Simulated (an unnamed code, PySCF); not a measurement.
How long does CCSD(T) take for CH6FN2Nb?

CH6FN2Nb (SMILES [CH3][Nb](=[NH])([NH2])[F]) has 11 atoms, and is taken here as neutral and with spin multiplicity 1. A run at the CCSD(T)/def2-TZVPP level (264 basis functions) took 6.6 min in the unnamed code, on 4 threads of an Arm Neoverse V1.

Neighbour distances include: Nb–F 1.89 Å, Nb–N 1.74 to 1.96 Å, Nb–C 2.16 Å, N–H 1.01 Å. Single points, run with the unnamed code. Settings: core potential. Each one ran with 4 threads of an Arm Neoverse V1.

Method      Basis                       Energy (hartree)  Correlation energy (hartree)  HOMO–LUMO gap (eV)  Dipole (D)  Wall time  Notes
BLYP-D4     def2-TZVPP (264 functions)  −308.24057        –                             4.27                –           2.6 s
revPBE-D4   def2-TZVPP (264 functions)  −308.30062        –                             4.33                –           2.5 s
B97M-V      def2-TZVPP (264 functions)  −308.25437        –                             4.80                –           12 s
r²SCAN-D4   def2-TZVPP (264 functions)  −308.21184        –                             4.74                2.04        6.5 s      also forces
HSE06-D4    def2-TZVPP (264 functions)  −308.00186        –                             5.76                –           3.6 s
PBE0-D4     def2-TZVPP (264 functions)  −308.01530        –                             6.55                –           3.4 s
r²SCAN0-D4  def2-TZVPP (264 functions)  −308.11783        –                             6.83                –           6.0 s
B2PLYP      def2-TZVPP (264 functions)  −308.04182        –                             –                   –           7.0 s      4 frozen orbitals
MP2         def2-QZVPP (489 functions)  −307.75842        −1.45212                      –                   –           24 s       4 frozen orbitals
RPA@PBE     def2-TZVPP (264 functions)  −308.23168        −2.02101                      –                   –           9.0 s      4 frozen orbitals
CCSD(T)     def2-TZVPP (264 functions)  −307.68607        −1.39616                      –                   –           6.6 min    4 frozen orbitals

On like hardware and at like settings, B2PLYP/def2-TZVPP took about 2.7 times as long as BLYP-D4/def2-TZVPP, RPA@PBE/def2-TZVPP about 3.5 times and CCSD(T)/def2-TZVPP about 150 times. No ratio to BLYP-D4/def2-TZVPP is drawn for r²SCAN-D4/def2-TZVPP or MP2/def2-QZVPP, since the runs differ in settings.

Neighbour distances include: Nb–F 1.89 Å, Nb–N 1.74 to 1.96 Å, Nb–C 2.16 Å, N–H 1.01 Å. Single points with forces, run with PySCF 2.14.0. Settings: def2-SVP (117 functions); core potential. Each one ran with 1 thread of an Intel Xeon at 2.5 GHz (Skylake/Cascade Lake).

Method  Energy (hartree)  Correlation energy (hartree)  HOMO–LUMO gap (eV)  Dipole (D)  Notes
HF      −305.96375        –                             12.89               2.15
PBE0    −307.69142        –                             6.59                2.17
MP2     −306.98711        −1.02336                      –                   –           4 frozen orbitals

No ratio to HF is drawn for PBE0 or MP2, because of possibly different loads on the hosts.

The CCSD(T)/def2-TZVPP run was launched with:
    dft run in.yaml --threads 4 --pin off --events-out ev --progress --plain --max-ram 10444MiB

Times are wall-clock times, each measured once on a shared host, where other jobs can slow it. The unnamed code was a development build of December 2026, and later builds may differ in speed. Unless noted, its times include a search for a lower state from other starts. The results hold for the settings shown, and need not be converged.
